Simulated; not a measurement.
# SnSi2NH: results and run times by method

SnSi2NH (SMILES [Si]=N[Si]#[SnH]) has 5 atoms, and is taken here as neutral and with spin multiplicity 3, which need not be its ground state. A run at the r²SCAN-D4/def2-SVP level (81 basis functions) needed 1.9 s, on 2 threads of an Intel Xeon 6975P-C (Granite Rapids). Every run below took under ten seconds.

Neighbour distances: Sn–Si 2.50 Å, Si–N 1.62 to 1.67 Å, Sn–H 1.85 Å. Single points, run with an electronic-structure code. Settings: unrestricted. Each run used 2 threads of an Intel Xeon 6975P-C (Granite Rapids).

| Method | Basis | Energy (hartree) | Wall time | Notes |
| --- | --- | --- | --- | --- |
| r²SCAN-D4 | def2-SVP (81 functions) | −848.35202 | 1.9 s | no search from other starts; core potential |
| HF | STO-3G (51 functions) | −6588.69262 | 5.1 s |  |

No ratio is drawn from the two times, since the runs differ in settings. ⟨S²⟩ of the unrestricted determinant reaches 2.55, against 2.00 for a pure spin state.

The r²SCAN-D4/def2-SVP run was launched with `dft run input.yaml --threads 2 --pin off --max-ram 4350MiB --events-out events.jsonl --progress --plain --runs-dir runs`.

Each time is the wall time of a single run on a host shared with other jobs, which makes it rough. The program was a development build of December 2026, and later builds may differ in speed. Unless noted, its times include a search for a lower state from other starts. Results belong to these settings; their convergence is not shown here.
